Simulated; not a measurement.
# Timings for YbGa: PBEsol and r²SCAN

The system is a periodic cell of composition YbGa. A run at the r²SCAN level (32 atoms, 3×3×3 k mesh) took 59 s, on 8 threads of an Arm Neoverse V2. Every run below took under a minute.

Cell: 32 atoms, edges of 10.060, 10.060 and 10.075 Å, angles of 119.9°, 119.9° and 90°, 22.56 Å³ per atom. Single point with forces and stress, computed with an electronic-structure code. Settings: plane waves to 500 eV with PAW; a 3×3×3 k mesh; no spin polarisation. r²SCAN took 59 s on 8 threads of an Arm Neoverse V2. Result: no gap, pressure 0.0 GPa.

Another cell: 32 atoms, space group Pm-3m, edges of 9.964 Å, angles of 90°, 120° and 120°, 21.86 Å³ per atom. Single point with forces and stress, computed with an electronic-structure code. Settings: plane waves to 420 eV with PAW; a 3×3×3 k mesh; no spin polarisation. PBEsol took 9.7 s on 8 threads of an Intel Xeon 6975P-C (Granite Rapids). Result: no gap, pressure −0.1 GPa.

The r²SCAN run was launched with `dft run input.yaml --threads 8 --pin off --max-ram 14336MiB --backend cpu --events-out ev --progress --plain --runs-dir out`.

Each time is the wall time of a single run on a host shared with other jobs, which makes it rough. The times of the program are those of a development build of December 2026. Results belong to these settings; their convergence is not shown here.
